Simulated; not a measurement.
# C3H4O2 at 11 levels of theory: results, times and hardware

C3H4O2 has 9 atoms, and is taken here as neutral and with spin multiplicity 1. A run at the CCSD(T)/def2-TZVPP level (211 basis functions) finished in 2.4 min, on 2 threads of an Arm Neoverse V1. Every run below took under five minutes.

Neighbour distances: C–O 1.21 to 1.44 Å, C–C 1.47 Å, C–H 1.09 to 1.12 Å. Single points, computed with an electronic-structure code. Each run used 2 threads of an Arm Neoverse V1.

| Method | Basis | Energy (hartree) | Correlation energy (hartree) | HOMO–LUMO gap (eV) | Dipole (D) | Wall time | Notes |
| --- | --- | --- | --- | --- | --- | --- | --- |
| LDA | def2-TZVPP (211 functions) | −265.00099 | – | 1.99 | – | 1.5 s |  |
| revPBE-D4 | def2-TZVPP (211 functions) | −267.09912 | – | 2.18 | – | 2.4 s |  |
| B97M-V | def2-TZVPP (211 functions) | −267.11304 | – | 2.94 | – | 12 s |  |
| r²SCAN-D4 | def2-TZVPP (211 functions) | −267.01037 | – | 2.64 | 4.30 | 6.0 s | also forces |
| HSE06-D4 | def2-TZVPP (211 functions) | −266.84093 | – | 3.92 | – | 3.4 s |  |
| PBE0-D4 | def2-TZVPP (211 functions) | −266.85432 | – | 4.73 | – | 3.1 s |  |
| r²SCAN0-D4 | def2-TZVPP (211 functions) | −266.96820 | – | 5.05 | – | 5.5 s |  |
| B2PLYP | def2-TZVPP (211 functions) | −266.95547 | – | – | – | 7.0 s | 5 frozen orbitals |
| MP2 | def2-QZVPP (405 functions) | −266.65170 | −0.98911 | – | – | 28 s | 5 frozen orbitals |
| RPA@PBE | def2-TZVPP (211 functions) | −267.06010 | −1.47758 | – | – | 7.5 s | 5 frozen orbitals |
| CCSD(T) | def2-TZVPP (211 functions) | −266.64106 | −0.99084 | – | – | 2.4 min | 5 frozen orbitals |

On like hardware and at like settings, B2PLYP/def2-TZVPP took about 4.7 times as long as LDA/def2-TZVPP, RPA@PBE/def2-TZVPP about 5.0 times and CCSD(T)/def2-TZVPP about 95 times. No ratio to LDA/def2-TZVPP is drawn for r²SCAN-D4/def2-TZVPP or MP2/def2-QZVPP, since the runs differ in settings.

The CCSD(T)/def2-TZVPP run was launched with `dft run in.yaml --threads 2 --pin off --events-out ev --progress --plain --max-ram 4352MiB`.

Times are wall-clock times, each measured once on a host shared with other jobs, which makes it rough. The times of the program are those of a development build of December 2026. Unless noted, its times include a search for a lower state from other starts. Results belong to these settings; their convergence is not shown here.
